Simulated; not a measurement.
Timings for C4H14N2Ti: PBE, CCSD(T) and more

C4H14N2Ti has 21 atoms, and is taken here as neutral and with spin multiplicity 1. A run at the CCSD(T)/def2-SVP level (185 basis functions) finished in 90 s, on 4 threads of an Intel Xeon at 2.8 GHz, building on an earlier run.

Neighbour distances include: Ti–N 1.85 to 1.86 Å, Ti–C 2.74 to 2.91 Å, C–N 1.44 Å, Ti–H 1.72 to 1.73 Å. Single points, run with an electronic-structure code. Settings: no search from other starts. Each one ran with 4 threads of an Intel Xeon at 2.8 GHz.

Method     Basis                      Energy (hartree)  Correlation energy (hartree)  HOMO–LUMO gap (eV)  Dipole (D)  Wall time  Notes
PBE-D4     def2-TZVP (315 functions)  −1119.35546       –                             3.20                3.03        5.5 s      started from an earlier run; also forces
r²SCAN-D4  def2-TZVP (315 functions)  −1119.72992       –                             3.54                –           7.5 s      started from an earlier run
HF         def2-TZVP (315 functions)  −1116.98516       –                             12.09               –           5.5 s      started from an earlier run
B3LYP-D4   6-31G (109 functions)      −1119.73286       –                             5.01                –           2.5 s
HSE06-D4   def2-TZVP (315 functions)  −1119.36524       –                             4.70                –           8.0 s      started from an earlier run
PBE0-D4    def2-TZVP (315 functions)  −1119.39069       –                             5.48                –           7.0 s      started from an earlier run
B2PLYP     def2-TZVP (315 functions)  −1119.47525       –                             –                   –           14 s       11 frozen orbitals; started from an earlier run
MP2        def2-TZVP (315 functions)  −1118.49355       −1.50837                      –                   –           9.0 s      11 frozen orbitals; started from an earlier run
RPA@PBE    def2-TZVP (315 functions)  −1119.32412       −2.46515                      –                   –           12 s       11 frozen orbitals; started from an earlier run
CCSD(T)    def2-SVP (185 functions)   −1117.96070       −1.38421                      –                   –           90 s       11 frozen orbitals; started from an earlier run

No ratio to PBE-D4/def2-TZVP is drawn for the higher levels, since the runs differ in settings.

The CCSD(T)/def2-SVP run was launched with:
    dft run in.yaml --threads 4 --pin off --events-out ev --progress --plain --max-ram 4787MiB

Times are wall-clock times, each measured once on a shared host, where other jobs can slow it. The times of the program are those of a development build of December 2026. The results hold for the settings shown, and need not be converged.
